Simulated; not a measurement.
# What PBEsol and HSE06 cost for Al32SiP31

The system is a supercell of composition Al32SiP31 with a charge of +1 per cell. A run at the HSE06 level (64 atoms, 1×1×1 shifted k mesh) took 19 s, on one NVIDIA GB200 GPU and 8 threads of an Arm Neoverse V2. Every run below took under a minute.

Cell: 64 atoms, edges of 10.940 Å, angles of 90°, 20.46 Å³ per atom. Single point with forces, populations and analysis of states, run with an electronic-structure code. Settings: plane waves to 420 eV with PAW; a 1×1×1 shifted k mesh; spin-polarised; symmetry off. HSE06 took 19 s on one NVIDIA GB200 GPU and 8 threads of an Arm Neoverse V2. Result: largest force 0.356 eV/Å.

At one k point in this cell, the results of HSE06 may be off.

Starting cell: 64 atoms, edges of 10.940 Å, angles of 90°, 20.46 Å³ per atom. Its atoms' positions may differ from those above. Relaxation of the atoms, run with an electronic-structure code. Further output: populations. Settings: plane waves to 420 eV with PAW; a 1×1×1 shifted k mesh; no spin polarisation; symmetry off. PBEsol took 6.7 s on one NVIDIA GB200 GPU and 8 threads of an Arm Neoverse V2. Result: gap 0.11 eV.

The HSE06 run was launched with `dft run in.yaml --threads 8 --pin off --max-ram 118750MiB --runs-dir r --events-out ev --progress --plain --backend cuda --devices 0, --max-vram 170GiB`.

Each time is the wall time of a single run on a host shared with other jobs, which makes it rough. Other jobs may have used the GPU too. The times of the program are those of a development build of December 2026. With spin, its times can include a search for a lower state. Gaps lie between the cell's highest filled and lowest empty level on the k mesh. The results hold for the settings shown, and need not be converged.
